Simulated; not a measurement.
# CH9NO2Si2: results and run times by method

CH9NO2Si2 (SMILES C[SiH2]N[SiH](O)O) has 15 atoms, and is taken here as neutral and with spin multiplicity 1. A run at the CCSD(T)/def2-TZVPP level (334 basis functions) finished in 7.0 s, on one NVIDIA H100 GPU and 2 threads of an AMD EPYC 7R13 (Zen 3). Every run below took under ten seconds.

Neighbour distances include: Si–O 1.63 to 1.64 Å, Si–N 1.72 to 1.73 Å, Si–C 1.86 Å, Si–H 1.48 to 1.49 Å. Single points, run with an electronic-structure code. Hardware for each run: one NVIDIA H100 GPU and 2 threads of an AMD EPYC 7R13 (Zen 3).

| Method | Basis | Energy (hartree) | Correlation energy (hartree) | HOMO–LUMO gap (eV) | Dipole (D) | Wall time | Notes |
| --- | --- | --- | --- | --- | --- | --- | --- |
| PBE-D4 | def2-TZVPP (334 functions) | −827.42910 | – | 5.94 | 2.57 | 2.8 s | also forces |
| r²SCAN-D4 | def2-TZVPP (334 functions) | −827.83790 | – | 6.75 | 2.62 | 2.5 s | also forces |
| PBE0-D4 | def2-TZVPP (334 functions) | −827.50263 | – | 8.18 | – | 1.9 s |  |
| ωB97M-V | def2-TZVPP (334 functions) | −827.88149 | – | 12.03 | 2.64 | 4.0 s | also forces |
| ωB97X-V | def2-TZVPP (334 functions) | −827.84522 | – | 12.53 | – | 4.5 s |  |
| B2PLYP | def2-TZVPP (334 functions) | −827.59785 | – | – | – | 4.0 s | 14 frozen orbitals |
| MP2 | def2-QZVPP (638 functions) | −826.70346 | −1.20054 | – | – | 4.8 s | 14 frozen orbitals |
| CCSD(T) | def2-TZVPP (334 functions) | −826.67776 | −1.20609 | – | – | 7.0 s | 14 frozen orbitals |

No ratio to PBE-D4/def2-TZVPP is drawn for the higher levels, because of different settings or a GPU on a shared host.

The CCSD(T)/def2-TZVPP run was launched with `dft run in.yaml --threads 2 --pin off --events-out ev --progress --plain --max-ram 22528MiB --backend cuda --devices 0, --max-vram 18GiB`.

Times are wall-clock times, each measured once on a host shared with other jobs, which makes it rough. Other jobs may have used the GPU too. The times of the program are those of a development build of December 2026. Unless noted, its times include a search for a lower state from other starts. The results hold for the settings shown, and need not be converged.
